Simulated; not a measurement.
How long does r²SCAN take for C2H3MgSi?

C2H3MgSi (SMILES C#[C][Mg][SiH2]) has 7 atoms, and is taken here as neutral and with spin multiplicity 2. A run at the r²SCAN-D4/def2-SVP level (79 basis functions) took 5.1 s, on 1 thread of an Arm Neoverse V1. Every run below took under ten seconds.

Neighbour distances include: Mg–Si 2.47 Å, Mg–C 2.09 Å, C–C 1.21 Å, Si–H 1.50 Å. Single points, computed with an electronic-structure code. Settings: unrestricted. Each run used 1 thread of an Arm Neoverse V1.

Method     Basis                    Energy (hartree)  Wall time  Notes
r²SCAN-D4  def2-SVP (79 functions)  −567.14339        5.1 s      no search from other starts
HF         STO-3G (31 functions)    −559.14229        0.52 s

No ratio is drawn from the two times, since the runs differ in settings.

The r²SCAN-D4/def2-SVP run was launched with:
    dft run input.yaml --threads 1 --pin off --max-ram 2610MiB --events-out events.jsonl --progress --plain --runs-dir runs

Each time is the wall time of a single run on a shared host, where other jobs can slow it. The times of the program are those of a development build of December 2026. Unless noted, its times include a search for a lower state from other starts. The results hold for the settings shown, and need not be converged.
